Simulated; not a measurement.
# GaBH3F: results and run times by method

GaBH3F has 6 atoms, and is taken here as neutral and with spin multiplicity 1. A run at the CCSD(T)/def2-TZVPP level (152 basis functions) needed 29 s, on 2 threads of an Arm Neoverse V1. Every run below took under a minute.

Neighbour distances: Ga–B 2.11 Å, B–F 1.33 Å, Ga–H 1.57 Å, B–H 1.21 Å. Single points, run with an electronic-structure code. Settings: def2-TZVPP (152 functions). Each run used 2 threads of an Arm Neoverse V1.

| Method | Energy (hartree) | Correlation energy (hartree) | HOMO–LUMO gap (eV) | Wall time | Notes |
| --- | --- | --- | --- | --- | --- |
| PBE-D4 | −2050.97261 | – | – | 1.4 s |  |
| r²SCAN-D4 | −2051.33475 | – | – | 3.0 s |  |
| B3LYP-D4 | −2051.47376 | – | – | 2.0 s |  |
| PBE0-D4 | −2051.02003 | – | 5.52 | 1.8 s |  |
| ωB97M-V | −2051.25696 | – | – | 6.5 s |  |
| CCSD(T) | −2049.79793 | −0.61531 | – | 29 s | 11 frozen orbitals |

At the same numerical settings on the same kind of machine, r²SCAN-D4 took about 2.1 times as long as PBE-D4, ωB97M-V about 4.5 times and CCSD(T) about 20 times.

The CCSD(T) run was launched with `dft run in.yaml --threads 2 --pin off --events-out ev --progress --plain --max-ram 4352MiB`.

Each time is the wall time of a single run on a shared host, where other jobs can slow it. The times of the program are those of a development build of December 2026. Unless noted, its times include a search for a lower state from other starts. The results hold for the settings shown, and need not be converged.
